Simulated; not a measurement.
# C3H2BrClN2: results and run times by method

C3H2BrClN2 (SMILES Clc1cc(Br)n[nH]1) has 9 atoms, and is taken here as neutral and with spin multiplicity 1. A run at the CCSD(T)/def2-SVP level (130 basis functions) needed 37 s, on 2 threads of an Arm Neoverse V2.

Neighbour distances include: C–Br 1.87 Å, C–Cl 1.71 Å, N–N 1.34 Å, C–N 1.33 to 1.36 Å. Single points, run with an electronic-structure code. Hardware for each run: 2 threads of an Arm Neoverse V2.

| Method | Basis | Energy (hartree) | Correlation energy (hartree) | Wall time | Notes |
| --- | --- | --- | --- | --- | --- |
| MP2 | def2-TZVPP (273 functions) | −3256.97018 | −1.33917 | 14 s | 19 frozen orbitals |
| CCSD(T) | def2-SVP (130 functions) | −3256.04626 | −1.14624 | 37 s | 19 frozen orbitals |

No ratio is drawn from the two times, since the runs differ in settings.

Another geometry was used too. Neighbour distances include: C–Br 1.86 Å, C–Cl 1.70 Å, N–N 1.33 Å, C–N 1.32 to 1.35 Å. Single point, run with an electronic-structure code. Settings: def2-SVP (130 functions); no search from other starts. r²SCAN-D4 took 3.3 s on 2 threads of an Arm Neoverse V2. Result: energy −3258.57333 hartree, HOMO–LUMO gap 5.43 eV.

The CCSD(T)/def2-SVP run was launched with `dft run input.yaml --threads 2 --pin off --max-ram 5220MiB --events-out events.jsonl --progress --plain --runs-dir runs`.

Times are wall-clock times, each measured once on a shared host, where other jobs can slow it. The program was a development build of December 2026, and later builds may differ in speed. Unless noted, its times include a search for a lower state from other starts. Results belong to these settings; their convergence is not shown here.
